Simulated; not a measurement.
Timings for CH5AlO: HF and r²SCAN

CH5AlO has 8 atoms, and is taken here with a charge of +1 and with spin multiplicity 2. A run at the r²SCAN-D4/def2-SVP level (71 basis functions) took 1.8 s, on 2 threads of an Arm Neoverse V2.

Neighbour distances: Al–O 1.61 Å, Al–C 1.91 Å, O–H 0.96 Å, C–H 1.09 Å. No bond of normal length joins CH3AlO, H and H, which come within 0.87 Å. Single points, computed with an electronic-structure code. Settings: unrestricted. Hardware for each run: 2 threads of an Arm Neoverse V2.

Method     Basis                    Energy (hartree)  Wall time  Notes
r²SCAN-D4  def2-SVP (71 functions)  −358.18139        1.8 s      no search from other starts
HF         STO-3G (24 functions)    −352.90850        0.10 s

No ratio is drawn from the two times, since the runs differ in settings.

The r²SCAN-D4/def2-SVP run was launched with:
    dft run input.yaml --threads 2 --pin off --max-ram 4350MiB --events-out events.jsonl --progress --plain --runs-dir runs

Times are wall-clock times, each measured once on a shared host, where other jobs can slow it. The times of the program are those of a development build of December 2026. Unless noted, its times include a search for a lower state from other starts. The results hold for the settings shown, and need not be converged.
